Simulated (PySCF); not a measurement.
# GaSiH3O at 2 levels of theory: results, times and hardware

GaSiH3O (SMILES [SiH]=[O+][GaH2]) has 6 atoms, and is taken here with a charge of +1 and with spin multiplicity 2. A run at the PBE0-D3(BJ)/def2-TZVP level (134 basis functions) took 9.7 s in PySCF, on 1 thread of an Arm Neoverse N1. Every run below took under ten seconds.

Neighbour distances: Ga–O 1.96 Å, Si–O 1.55 Å, Ga–H 1.54 to 1.55 Å, Si–H 1.47 Å. Single points, run with PySCF 2.14.0 (with in-house routines). Settings: unrestricted; density fitting. Each one ran with 1 thread of an Arm Neoverse N1.

| Method | Basis | Energy (hartree) | Wall time |
| --- | --- | --- | --- |
| B3LYP-D3(BJ) | cc-pVDZ (74 functions) | −2291.12280 | 4.5 s |
| PBE0-D3(BJ) | def2-TZVP (134 functions) | −2290.67143 | 9.7 s |

No cost ratio is given, since the runs differ in settings.

Each time is the wall time of a single run on a host shared with other jobs, which makes it rough. Results belong to these settings; their convergence is not shown here.
